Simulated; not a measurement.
# The cost of calculations on Ga34SiN36

The system is a supercell of composition Ga34SiN36. A run at the HSE06 level (71 atoms, 1×1×1 shifted k mesh) finished in 67 s, on one NVIDIA H100 GPU and 4 threads of an AMD EPYC 7R13 (Zen 3), building on an earlier run. Every run below took under five minutes.

Cell: 71 atoms, edges of 9.656, 9.656 and 10.487 Å, angles of 90°, 90° and 120°, 11.93 Å³ per atom. Single points with forces, computed with an electronic-structure code. Settings: spin-polarised; total moment held. Hardware for each run: one NVIDIA H100 GPU and 4 threads of an AMD EPYC 7R13 (Zen 3).
- PBE (plane waves to 420 eV with PAW (an earlier set); 2×2×2 shifted mesh; started from an earlier run; also populations, field gradients and analysis of states): 19 s; gap 0.20 eV, largest force 0.168 eV/Å, net moment 2.00 μB
- r²SCAN (plane waves to 500 eV with PAW (an earlier set); 2×2×2 shifted mesh): 6.2 s; gap 0.31 eV, largest force 0.243 eV/Å, net moment 2.00 μB
- HSE06 (plane waves to 420 eV with PAW (an earlier set); 1×1×1 shifted mesh; started from an earlier run; also populations, field gradients and analysis of states): 67 s; gap 0.99 eV, largest force 0.352 eV/Å, net moment 2.00 μB

No ratio to PBE is drawn for r²SCAN or HSE06, since the runs differ in settings. At one k point in this cell, the results of HSE06 may be off.

Times are wall-clock times, each measured once on a shared host, where other jobs can slow it. Other jobs may have used the GPU too. The program was a development build of December 2026, and later builds may differ in speed. With spin, its times can include a search for a lower state. Gaps lie between the cell's highest filled and lowest empty level on the k mesh. The 1×1×1 mesh is coarse, and a denser one would cost more. The results hold for the settings shown, and need not be converged.
